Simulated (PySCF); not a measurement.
# C9H14O2: results and run times by method

C9H14O2 (SMILES O=COC1CC2CCCCC21) has 25 atoms, and is taken here as neutral and with spin multiplicity 1. An NMR calculation at the PBE0/pcSseg-1 level (257 basis functions) finished in 35 s in PySCF, on 2 threads of an Intel Xeon 6975P-C (Granite Rapids). Every run below took under a minute.

Neighbour distances: C–O 1.20 to 1.42 Å, C–C 1.52 to 1.55 Å, C–H 1.10 to 1.11 Å. NMR calculations, computed with PySCF 2.14.0 (with in-house routines). Settings: pcSseg-1 (257 functions); density fitting. Each one ran with 2 threads of an Intel Xeon 6975P-C (Granite Rapids).
- PBE0 (also field gradients and fields on a grid): 35 s; mean C shielding 135.1 ppm, mean H shielding 29.00 ppm, HOMO–LUMO gap 8.21 eV
- ωB97X-D: 33 s; mean C shielding 135.5 ppm, mean H shielding 29.16 ppm, HOMO–LUMO gap 11.99 eV

No cost ratio is given, since the runs differ in settings.

Each time is the wall time of a single run on a host shared with other jobs, which makes it rough. Results belong to these settings; their convergence is not shown here.
